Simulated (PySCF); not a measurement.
How long does B3LYP take for C6H5F3O?

C6H5F3O (SMILES FCc1ccoc1C(F)F) has 15 atoms, and is taken here as neutral and with spin multiplicity 1. A run at the B3LYP/def2-SVP level (165 basis functions) took 11 s in PySCF, on 1 thread of an Arm Neoverse V1. Every run below took under a minute.

Neighbour distances: C–F 1.36 to 1.37 Å, C–O 1.34 to 1.35 Å, C–C 1.36 to 1.49 Å, C–H 1.07 to 1.10 Å. NMR calculation, run with PySCF 2.14.0 (with in-house routines). Settings: pcSseg-1 (195 functions); density fitting; continuum solvent, methanol. ωB97X-D took 36 s on 1 thread of an Arm Neoverse V1. Result: mean C shielding 61.5 ppm, mean H shielding 24.80 ppm, HOMO–LUMO gap 10.12 eV.

The geometry is the same as above. Single point, run with PySCF 2.14.0 (with in-house routines). Settings: def2-SVP (165 functions); density fitting; continuum solvent, methanol. B3LYP took 11 s on 1 thread of an Arm Neoverse V1. Result: energy −605.91027 hartree, HOMO–LUMO gap 6.14 eV, dipole 2.24 D.

Each time is the wall time of a single run on a host shared with other jobs, which makes it rough. The results hold for the settings shown, and need not be converged.
